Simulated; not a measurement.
# Timings for Al11: PBE, MP2 and more

Al11 has 11 atoms, and is taken here as neutral and with spin multiplicity 2. A run at the MP2/def2-SVP level (198 basis functions) needed 15 s, on 6 threads of an Intel Xeon at 2.7 GHz, building on an earlier run. Every run below took under five minutes.

Neighbour distances: Al–Al 2.52 to 2.99 Å. Single points, run with an electronic-structure code. Settings: unrestricted; no search from other starts; started from an earlier run. Each one ran with 6 threads of an Intel Xeon at 2.7 GHz.

| Method | Basis | Energy (hartree) | Correlation energy (hartree) | Dipole (D) | Wall time | Notes |
| --- | --- | --- | --- | --- | --- | --- |
| PBE-D4 | def2-TZVP (407 functions) | −2665.52599 | – | 0.67 | 18 s | also forces |
| r²SCAN-D4 | def2-TZVP (407 functions) | −2666.65634 | – | – | 1.7 min |  |
| HF | def2-TZVP (407 functions) | −2661.05927 | – | – | 69 s |  |
| PBE0-D4 | def2-TZVP (407 functions) | −2665.72395 | – | – | 58 s |  |
| MP2 | def2-SVP (198 functions) | −2660.92767 | −0.79527 | – | 15 s | 55 frozen orbitals |

No ratio to PBE-D4/def2-TZVP is drawn for r²SCAN-D4/def2-TZVP, PBE0-D4/def2-TZVP or MP2/def2-SVP, since the runs differ in settings. ⟨S²⟩ of the unrestricted determinant reaches 2.52, against 0.75 for a pure spin state.

The MP2/def2-SVP run was launched with `dft run in.yaml --threads 6 --pin off --events-out ev --progress --plain --max-ram 7833MiB`.

Times are wall-clock times, each measured once on a host shared with other jobs, which makes it rough. The program was a development build of December 2026, and later builds may differ in speed. Results belong to these settings; their convergence is not shown here.
